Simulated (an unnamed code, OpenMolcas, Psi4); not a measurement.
# What PBE and CCSD(T) cost for C2H6Si

C2H6Si (SMILES CC[SiH]) has 9 atoms, and is taken here as neutral and with spin multiplicity 3, which need not be its ground state. A run at the CCSD(T)/cc-pVDZ level (76 basis functions) finished in 27 s in the unnamed code, on 1 thread of an Arm Neoverse V1.

Neighbour distances: Si–C 1.89 Å, C–C 1.52 Å, Si–H 1.53 Å, C–H 1.09 to 1.11 Å. Single points, computed with the unnamed code. Settings: cc-pVDZ (76 functions); unrestricted. Hardware for each run: 1 thread of an Arm Neoverse V1.

| Method | Energy (hartree) | Correlation energy (hartree) | Wall time | Notes |
| --- | --- | --- | --- | --- |
| PBE | −368.92987 | – | 8.4 s |  |
| revPBE | −369.11724 | – | 8.1 s |  |
| r²SCAN | −369.12342 | – | 17 s |  |
| HF | −368.07122 | – | 2.6 s |  |
| B3LYP | −369.21786 | – | 13 s |  |
| HSE06 | −368.96722 | – | 13 s |  |
| ωB97M-V | −369.11136 | – | 1.7 min |  |
| B2PLYP | −368.96782 | – | 14 s | 7 frozen orbitals |
| MP2 | −368.43186 | −0.36063 | 2.6 s | 7 frozen orbitals |
| RPA@PBE | −368.69334 | −0.64795 | 14 s | 7 frozen orbitals |
| CCSD(T) | −368.49078 | −0.41956 | 27 s | 7 frozen orbitals |

No ratio to PBE is drawn for the higher levels, since the runs differ in settings. MP2 gives 86 % of the correlation energy of CCSD(T).

The geometry is the same as above. Single points, run with Psi4 1.11. Settings: cc-pVDZ (76 functions); unrestricted.

| Method | Energy (hartree) | Correlation energy (hartree) | Dipole (D) | Notes |
| --- | --- | --- | --- | --- |
| PBE | −368.92987 | – | 1.13 |  |
| r²SCAN | −369.12340 | – | 1.03 | also forces |
| HF | −368.07122 | – | 0.85 | also forces |
| HSE06 | −369.00015 | – | 1.01 |  |
| B2PLYP | −368.96779 | – | – | 7 frozen orbitals; density fitting for correlation |
| MP2 | −368.43186 | −0.36063 | – | 7 frozen orbitals |
| MP3 | −368.47110 | −0.39987 | – | 7 frozen orbitals |
| CCSD(T) | −368.49078 | −0.41956 | – | 7 frozen orbitals |

MP2 gives 86 % of the correlation energy of CCSD(T).

The geometry is the same as above. Single points, run with OpenMolcas 26.06. Settings: cc-pVDZ (76 functions). Each one ran with 1 thread of an Intel Xeon Platinum 8375C (Ice Lake).

| Method | Energy (hartree) | Dipole (D) | Notes |
| --- | --- | --- | --- |
| PBE | −368.92987 | 1.13 | unrestricted |
| r²SCAN | −369.12343 | 1.03 | unrestricted |
| HF | −368.07122 | 0.85 | unrestricted |
| B3LYP | −369.21786 | 1.02 | unrestricted |
| CCSD(T) | −368.49072 | – | 7 frozen orbitals; restricted open-shell |

The CCSD(T) (unnamed code) run was launched with `dft run job.yaml --threads 1 --pin off --max-ram 3480MiB --events-out events.jsonl --progress --plain --runs-dir runs`.

Times are wall-clock times, each measured once on a host shared with other jobs, which makes it rough. The times of the unnamed code are those of a development build of December 2026. Unless noted, its times include a search for a lower state from other starts. Results belong to these settings; their convergence is not shown here.
